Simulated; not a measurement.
# Timings for C2H5OSi: PBE, CCSD(T) and more

C2H5OSi (SMILES C#C[OH+][SiH3]) has 9 atoms, and is taken here with a charge of +1 and with spin multiplicity 1. A run at the CCSD(T)/def2-TZVPP level (205 basis functions) took 64 s, on 2 threads of an Arm Neoverse V1. Every run below took under five minutes.

Neighbour distances include: Si–O 1.86 Å, C–O 1.34 Å, C–C 1.19 Å, Si–H 1.47 Å. Single points, run with an electronic-structure code. Settings: def2-TZVPP (205 functions). Each one ran with 2 threads of an Arm Neoverse V1.

| Method | Energy (hartree) | Correlation energy (hartree) | HOMO–LUMO gap (eV) | Wall time | Notes |
| --- | --- | --- | --- | --- | --- |
| PBE-D4 | −443.27827 | – | – | 2.1 s |  |
| r²SCAN-D4 | −443.49616 | – | – | 4.3 s |  |
| B3LYP-D4 | −443.64963 | – | – | 2.8 s |  |
| PBE0-D4 | −443.31261 | – | 6.68 | 2.8 s |  |
| ωB97M-V | −443.53315 | – | – | 8.5 s |  |
| CCSD(T) | −442.86908 | −0.71099 | – | 64 s | 8 frozen orbitals |

At the same numerical settings on the same kind of machine, r²SCAN-D4 took about 2.0 times as long as PBE-D4, ωB97M-V about 4.1 times and CCSD(T) about 30 times.

The CCSD(T) run was launched with `dft run in.yaml --threads 2 --pin off --events-out ev --progress --plain --max-ram 4352MiB`.

Each time is the wall time of a single run on a host shared with other jobs, which makes it rough. The times of the program are those of a development build of December 2026. Unless noted, its times include a search for a lower state from other starts. Results belong to these settings; their convergence is not shown here.
